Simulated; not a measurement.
# The cost of calculations on CH3CaMgS

CH3CaMgS has 7 atoms, and is taken here with a charge of −1 and with spin multiplicity 1. A run at the r²SCAN-D4/def2-SVPD level (119 basis functions) needed 3.9 s, on 2 threads of an Arm Neoverse V2. Every run below took under ten seconds.

Neighbour distances: Ca–S 2.66 Å, Ca–Mg 2.80 Å, C–S 1.73 Å, C–H 1.12 Å. No bond of normal length joins CH2CaMgS and H, which come within 2.60 Å. Single points, run with an electronic-structure code. Each one ran with 2 threads of an Arm Neoverse V2.
- r²SCAN-D4 (def2-SVPD, 119 functions; no search from other starts): 3.9 s; energy −1315.30653 hartree
- HF (STO-3G, 39 functions): 0.22 s; energy −1299.02822 hartree

No ratio is drawn from the two times, since the runs differ in settings.

The r²SCAN-D4/def2-SVPD run was launched with `dft run input.yaml --threads 2 --pin off --max-ram 4350MiB --events-out events.jsonl --progress --plain --runs-dir runs`.

Times are wall-clock times, each measured once on a shared host, where other jobs can slow it. The program was a development build of December 2026, and later builds may differ in speed. Unless noted, its times include a search for a lower state from other starts. The results hold for the settings shown, and need not be converged.
